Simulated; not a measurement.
# How long does r²SCAN take for In16Sb7As9?

The system is a periodic cell of composition In16Sb7As9. A run at the r²SCAN level (128 atoms, 1×1×1 k mesh) needed 28 s, on one NVIDIA GB300 GPU and 8 threads of an Arm Neoverse V2.

Cell: 128 atoms, space group P1, edges of 17.748 Å, angles of 60°, 30.88 Å³ per atom. Single points with forces, populations and analysis of states, computed with an electronic-structure code. Settings: a 1×1×1 k mesh; no spin polarisation. Each run used one NVIDIA GB300 GPU and 8 threads of an Arm Neoverse V2.

| Method | Basis | Gap (eV) | Largest force (eV/Å) | Wall time |
| --- | --- | --- | --- | --- |
| PBE | PAW, 420 eV | none | 0.123 | 14 s |
| r²SCAN | PAW, 500 eV | 0.01 | 0.139 | 28 s |

No ratio is drawn from the two times, since the runs differ in settings.

The r²SCAN run was launched with `dft run in.yaml --threads 8 --pin off --max-ram 118750MiB --runs-dir r --events-out ev --progress --plain --backend cuda --devices 0,`.

Each time is the wall time of a single run on a shared host, where other jobs can slow it. Other jobs may have used the GPU too. The times of the program are those of a development build of December 2026. Gaps are read on the k mesh, which can miss the band edges. Results belong to these settings; their convergence is not shown here.
